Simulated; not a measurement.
# The cost of calculations on Al2HCl

Al2HCl has 4 atoms, and is taken here with a charge of +1 and with spin multiplicity 4, which need not be its ground state. A run at the CCSDT(Q)/cc-pVDZ level (59 basis functions) took 3.1 min, on 1 thread of an Arm Neoverse N1. Every run below took under five minutes.

Neighbour distances: Al–Cl 2.11 Å, Al–Al 2.54 Å, Al–H 1.58 Å. Single points, computed with an electronic-structure code. Settings: unrestricted. Each run used 1 thread of an Arm Neoverse N1.

| Method | Basis | Energy (hartree) | Correlation energy (hartree) | Wall time | Notes |
| --- | --- | --- | --- | --- | --- |
| LDA | cc-pVDZ (59 functions) | −941.66920 | – | 8.5 s |  |
| PBE | cc-pVDZ (59 functions) | −944.82178 | – | 18 s |  |
| r²SCAN | cc-pVDZ (59 functions) | −945.20036 | – | 43 s | also forces |
| HF | cc-pVDZ (59 functions) | −943.59430 | – | 5.5 s |  |
| B3LYP | cc-pVDZ (59 functions) | −945.32854 | – | 7.0 s |  |
| PBE0 | cc-pVDZ (59 functions) | −944.89874 | – | 9.0 s | also forces |
| ωB97X-V | cc-pVDZ (59 functions) | −945.10384 | – | 36 s |  |
| B2PLYP | cc-pVDZ (59 functions) | −944.88588 | – | 16 s | 15 frozen orbitals |
| MP2 | def2-SVP (59 functions) | −943.47620 | −0.19272 | 11 s | 15 frozen orbitals |
| RPA@PBE | cc-pVDZ (59 functions) | −943.96627 | −0.42191 | 25 s | 15 frozen orbitals |
| CCSD(T) | cc-pVDZ (59 functions) | −943.82880 | −0.23451 | 53 s | 15 frozen orbitals; also forces |
| CCSDT(Q) | cc-pVDZ (59 functions) | −943.83243 | −0.23813 | 3.1 min | 15 frozen orbitals |

No ratio to PBE/cc-pVDZ is drawn for the higher levels, because of different settings or searches for a lower state. CCSDT(Q)/cc-pVDZ lies 3.63 millihartree below CCSD(T)/cc-pVDZ. The T1 diagnostic reaches 0.075, so coupled cluster is less dependable here than usual.

The CCSDT(Q)/cc-pVDZ run was launched with `dft run in.yaml --threads 1 --pin off --events-out ev --progress --plain --max-ram 2393MiB`.

Times are wall-clock times, each measured once on a shared host, where other jobs can slow it. The times of the program are those of a development build of December 2026. Unless noted, its times include a search for a lower state from other starts. The results hold for the settings shown, and need not be converged.
